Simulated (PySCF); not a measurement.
# The cost of calculations on Gd2N2

Gd2N2 has 4 atoms, and is taken here as neutral and with spin multiplicity 1. A run at the CAM-B3LYP level (94 basis functions) finished in 13 s in PySCF, on 2 threads of an Intel Xeon at 2.7 GHz, building on an earlier run. Every run below took under a minute.

Neighbour distances: Gd–Gd 3.08 Å, Gd–N 2.08 Å. Single points with forces, computed with PySCF 2.14.0. Settings: Gd lcecp-1-SVP with ECP53, N def2-SVP (94 functions); density fitting; 7 f electrons in the core, outside the multiplicity; started from an earlier run. Each run used 2 threads of an Intel Xeon at 2.7 GHz.

| Method | Energy (hartree) | HOMO–LUMO gap (eV) | Wall time |
| --- | --- | --- | --- |
| PBE | −181.14394 | 1.23 | 11 s |
| HF | −179.65836 | 6.56 | 6.6 s |
| CAM-B3LYP | −181.07576 | 4.46 | 13 s |
| TPSSh | −181.22044 | 1.92 | 13 s |

No ratio to PBE is drawn for CAM-B3LYP or TPSSh, because of a start from an earlier run.

The CAM-B3LYP run was launched with `OMP_NUM_THREADS=2 python run.py`.

Each time is the wall time of a single run on a shared host, where other jobs can slow it. The results hold for the settings shown, and need not be converged.
